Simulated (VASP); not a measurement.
# CP3: results and run times by method

The system is a crystal of composition CP3. A run at the r²SCAN level (8 atoms, 10×6×8 k mesh) finished in 34 min in VASP, with 1 MPI rank on an Intel Xeon (Emerald Rapids).

Cell: 8 atoms, space group P2/m, edges of 4.507, 6.308 and 5.791 Å, angles of 90°, 114° and 90°, 18.80 Å³ per atom. Single points with forces and stress, run with VASP 6.6.1. Settings: a 10×6×8 k mesh; no spin polarisation.

| Method | Basis | Gap (eV) | Pressure (GPa) | Largest force (eV/Å) | Wall time | Hardware |
| --- | --- | --- | --- | --- | --- | --- |
| PBE | PAW (C, P), 600 eV | 0.08 | −0.3 | 0.090 | 11 min | 1 MPI rank, AMD EPYC (Zen 5) |
| r²SCAN | PAW (C, P), 660 eV | 0.19 | −2.1 | 0.348 | 34 min | 1 MPI rank, Intel Xeon (Emerald Rapids) |

No cost ratio is given, since the runs differ in hardware and settings. The time of r²SCAN includes a first step with PBE, which took 9.2 min.

Each step of the r²SCAN run was launched with `mpirun -np 1 vasp_std > vasp.out`.

Each time is the wall time of a single run on a shared host, where other jobs can slow it. Gaps are read on the k mesh, which can miss the band edges. Results belong to these settings; their convergence is not shown here.
